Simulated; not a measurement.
Timings for Mg4Se5: PBE, PBE0 and more

Mg4Se5 has 9 atoms, and is taken here with a charge of −1 and with spin multiplicity 2. A run at the PBE0-D4/def2-SVP level (232 basis functions) took 74 s, on 4 threads of an Arm Neoverse V1, building on an earlier run. Every run below took under five minutes.

Neighbour distances: Mg–Se 2.51 to 2.75 Å, Mg–Mg 2.98 to 3.23 Å. Single points, run with an electronic-structure code. Settings: def2-SVP (232 functions); unrestricted; no search from other starts; started from an earlier run. Hardware for each run: 4 threads of an Arm Neoverse V1.

Method     Energy (hartree)  Wall time
PBE-D4     −12804.64031      36 s
r²SCAN-D4  −12806.82160      1.8 min
HF         −12796.48705      31 s
PBE0-D4    −12805.11226      74 s

No ratio to PBE-D4 is drawn for r²SCAN-D4 or PBE0-D4, because of a start from an earlier run.

The PBE0-D4 run was launched with:
    dft run in.yaml --threads 4 --pin off --events-out ev --progress --plain --max-ram 6963MiB

Each time is the wall time of a single run on a shared host, where other jobs can slow it. The program was a development build of December 2026, and later builds may differ in speed. The results hold for the settings shown, and need not be converged.
